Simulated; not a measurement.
# The cost of calculations on C2H11NO2Si2

C2H11NO2Si2 (SMILES CCO[SiH](N)O[SiH3]) has 18 atoms, and is taken here as neutral and with spin multiplicity 1. A run at the CCSD(T)/def2-SVP level (161 basis functions) finished in 51 s, on 4 threads of an Arm Neoverse V1.

Neighbour distances include: Si–O 1.65 to 1.67 Å, Si–N 1.71 Å, C–O 1.41 Å, C–C 1.51 Å. Single points, run with an electronic-structure code. Hardware for each run: 4 threads of an Arm Neoverse V1.

| Method | Basis | Energy (hartree) | Correlation energy (hartree) | HOMO–LUMO gap (eV) | Dipole (D) | Wall time | Notes |
| --- | --- | --- | --- | --- | --- | --- | --- |
| PBE0 | def2-SVPD (242 functions) | −866.22385 | – | 8.02 | 0.88 | 9.0 s | also forces |
| MP2 | def2-TZVPP (393 functions) | −865.79078 | −1.27994 | – | – | 12 s | 15 frozen orbitals |
| CCSD(T) | def2-SVP (161 functions) | −865.06622 | −1.11971 | – | – | 51 s | 15 frozen orbitals |

No ratio to PBE0/def2-SVPD is drawn for MP2/def2-TZVPP or CCSD(T)/def2-SVP, since the runs differ in settings.

Another geometry was used too. Neighbour distances include: Si–O 1.61 to 1.62 Å, Si–N 1.72 Å, C–O 1.40 Å, C–C 1.52 Å. Single point, run with an electronic-structure code. Settings: def2-SVP (161 functions); no search from other starts. r²SCAN-D4 took 2.5 s on 4 threads of an Arm Neoverse V1. Result: energy −866.54939 hartree.

The CCSD(T)/def2-SVP run was launched with `dft run input.yaml --threads 4 --pin off --max-ram 7830MiB --events-out events.jsonl --progress --plain --runs-dir runs`.

Times are wall-clock times, each measured once on a shared host, where other jobs can slow it. The program was a development build of December 2026, and later builds may differ in speed. Unless noted, its times include a search for a lower state from other starts. The results hold for the settings shown, and need not be converged.
